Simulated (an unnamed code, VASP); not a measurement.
# Ba2FeO2Br2: results and run times by method

The system is a crystal of composition Ba2FeO2Br2. A run at the r²SCAN level (7 atoms, 4×4×4 k mesh) needed 12 s in the unnamed code, on 1 thread of an Intel Xeon 6975P-C (Granite Rapids).

Cell: 7 atoms, space group I4/mmm, edges of 4.510, 4.510 and 8.289 Å, angles of 74.2°, 74.2° and 90°, 22.23 Å³ per atom. Single point with forces, stress and populations, run with VASP 6.6.1. Settings: plane waves to 600 eV with PAW (Ba_sv, Br, Fe, O); a 4×4×4 k mesh; noncollinear spin; LDA+SOC. Result: pressure 1.4 GPa, largest force 4.851 eV/Å.

The forces show that the atoms are well away from equilibrium.

The cell is the same as above. Single point with forces, stress and fields on a grid, run with the unnamed code. Settings: plane waves to 500 eV with PAW; a 4×4×4 k mesh; no spin polarisation. r²SCAN took 12 s on 1 thread of an Intel Xeon 6975P-C (Granite Rapids). Result: no gap, pressure 5.3 GPa, largest force 5.265 eV/Å.

The forces show that the atoms are well away from equilibrium.

The r²SCAN run was launched with `dft run input.yaml --threads 1 --pin off --max-ram 2560MiB --backend cpu --events-out ev --progress --plain --runs-dir out`.

Times are wall-clock times, each measured once on a shared host, where other jobs can slow it. The times of the unnamed code are those of a development build of December 2026. Results belong to these settings; their convergence is not shown here.
